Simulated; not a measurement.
# CH3BeSe at 4 levels of theory: results, times and hardware

CH3BeSe (SMILES [CH3][Be][Se-]) has 6 atoms, and is taken here with a charge of −1 and with spin multiplicity 1. A run at the CCSD(T)/def2-SVPD level (97 basis functions) needed 12 s, on 1 thread of an Arm Neoverse V1. Every run below took under a minute.

Neighbour distances: Be–Se 1.96 Å, Be–C 1.72 Å, C–H 1.11 Å. Single points, run with an electronic-structure code. Each run used 1 thread of an Arm Neoverse V1.

| Method | Basis | Energy (hartree) | Correlation energy (hartree) | HOMO–LUMO gap (eV) | Wall time | Notes |
| --- | --- | --- | --- | --- | --- | --- |
| PBE0 | def2-TZVPD (143 functions) | −2455.97642 | – | 4.14 | 4.8 s | also forces |
| MP2 | def2-TZVPPD (167 functions) | −2454.73962 | −0.53075 | – | 4.2 s | 10 frozen orbitals |
| CCSD(T) | def2-SVPD (97 functions) | −2454.32787 | −0.47118 | – | 12 s | 10 frozen orbitals |

No ratio to PBE0/def2-TZVPD is drawn for MP2/def2-TZVPPD or CCSD(T)/def2-SVPD, since the runs differ in settings.

Another geometry was used too. Neighbour distances: Be–Se 1.93 Å, Be–C 1.74 Å, C–H 1.09 Å. Single point, run with an electronic-structure code. Settings: def2-SVPD (97 functions); no search from other starts. r²SCAN-D4 took 2.3 s on 1 thread of an Arm Neoverse V1. Result: energy −2455.94830 hartree.

The CCSD(T)/def2-SVPD run was launched with `dft run input.yaml --threads 1 --pin off --max-ram 2610MiB --events-out events.jsonl --progress --plain --runs-dir runs`.

Times are wall-clock times, each measured once on a host shared with other jobs, which makes it rough. The times of the program are those of a development build of December 2026. Unless noted, its times include a search for a lower state from other starts. Results belong to these settings; their convergence is not shown here.
